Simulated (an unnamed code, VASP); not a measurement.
# What r²SCAN cost for CsTlCl3

The system is a crystal of composition CsTlCl3. A relaxation of cell and atoms at the r²SCAN+rVV10 level (10 atoms, 6×6×4 k mesh) took 70 s in the unnamed code, on 4 threads of an Arm Neoverse V1.

Starting cell: 10 atoms, space group P6_3/mmc, edges of 7.350, 7.350 and 6.808 Å, angles of 90°, 90° and 120°, 31.85 Å³ per atom. Relaxation of cell and atoms, computed with the unnamed code. Settings: plane waves to 500 eV with PAW; a 6×6×4 k mesh; no spin polarisation. r²SCAN+rVV10 took 70 s on 4 threads of an Arm Neoverse V1. Result: relaxed volume 31.73 Å³/atom, no gap.

The cell is the same as at the start above. Single point with forces and stress, computed with VASP 6.6.1. Settings: plane waves to 500 eV with PAW (Cl, Cs_sv, Tl_d); a 6×6×6 k mesh; no spin polarisation; PBEsol. Result: no gap, pressure 0.0 GPa, largest force 0.008 eV/Å.

The r²SCAN+rVV10 run was launched with `dft run input.yaml --threads 4 --pin off --max-ram 4608MiB --backend cpu --events-out ev --progress --plain --runs-dir out`.

Times are wall-clock times, each measured once on a host shared with other jobs, which makes it rough. The times of the unnamed code are those of a development build of December 2026. Results belong to these settings; their convergence is not shown here.
